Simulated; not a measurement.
How long does CCSD(T) take for C4H2Mg?

C4H2Mg has 7 atoms, and is taken here with a charge of +1 and with spin multiplicity 2. A run at the CCSD(T)/def2-TZVPP level (184 basis functions) finished in 6.5 min, on 4 threads of an AMD EPYC 7R43 (Zen 3), building on an earlier run. Every run below took under ten minutes.

Neighbour distances: Mg–C 2.03 Å, C–C 1.24 Å, C–H 1.08 Å. Single points, run with an electronic-structure code. Settings: unrestricted; no search from other starts; started from an earlier run. Each one ran with 4 threads of an AMD EPYC 7R43 (Zen 3).

Method     Basis                       Energy (hartree)  Correlation energy (hartree)  Wall time  Notes
PBE-D4     def2-TZVP (168 functions)   −352.97579        –                             7.5 s
r²SCAN-D4  def2-TZVP (168 functions)   −353.17824        –                             12 s
PBE0-D4    def2-TZVP (168 functions)   −352.98696        –                             11 s
CCSD(T)    def2-TZVPP (184 functions)  −352.67261        −0.79545                      6.5 min    5 frozen orbitals

No ratio to PBE-D4/def2-TZVP is drawn for r²SCAN-D4/def2-TZVP, PBE0-D4/def2-TZVP or CCSD(T)/def2-TZVPP, because of different settings or a start from an earlier run.

The CCSD(T)/def2-TZVPP run was launched with:
    dft run in.yaml --threads 4 --pin off --events-out ev --progress --plain --max-ram 3916MiB

Times are wall-clock times, each measured once on a shared host, where other jobs can slow it. The times of the program are those of a development build of December 2026. Results belong to these settings; their convergence is not shown here.
